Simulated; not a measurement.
# Timings for CH6BGeLi: HF and r²SCAN

CH6BGeLi has 10 atoms, and is taken here as neutral and with spin multiplicity 1. A run at the r²SCAN-D4/def2-SVP level (99 basis functions) needed 2.2 s, on 2 threads of an Arm Neoverse V1.

Neighbour distances include: Ge–C 2.05 Å, B–Ge 2.10 Å, Li–B 2.11 Å, C–H 1.09 to 1.11 Å. Single points, computed with an electronic-structure code. Each one ran with 2 threads of an Arm Neoverse V1.
- r²SCAN-D4 (def2-SVP, 99 functions; no search from other starts): 2.2 s; energy −2150.68561 hartree
- HF (STO-3G, 39 functions): 0.22 s; energy −2124.28206 hartree

No cost ratio is given, since the runs differ in settings.

The r²SCAN-D4/def2-SVP run was launched with `dft run input.yaml --threads 2 --pin off --max-ram 4350MiB --events-out events.jsonl --progress --plain --runs-dir runs`.

Each time is the wall time of a single run on a shared host, where other jobs can slow it. The times of the program are those of a development build of December 2026. Unless noted, its times include a search for a lower state from other starts. The results hold for the settings shown, and need not be converged.
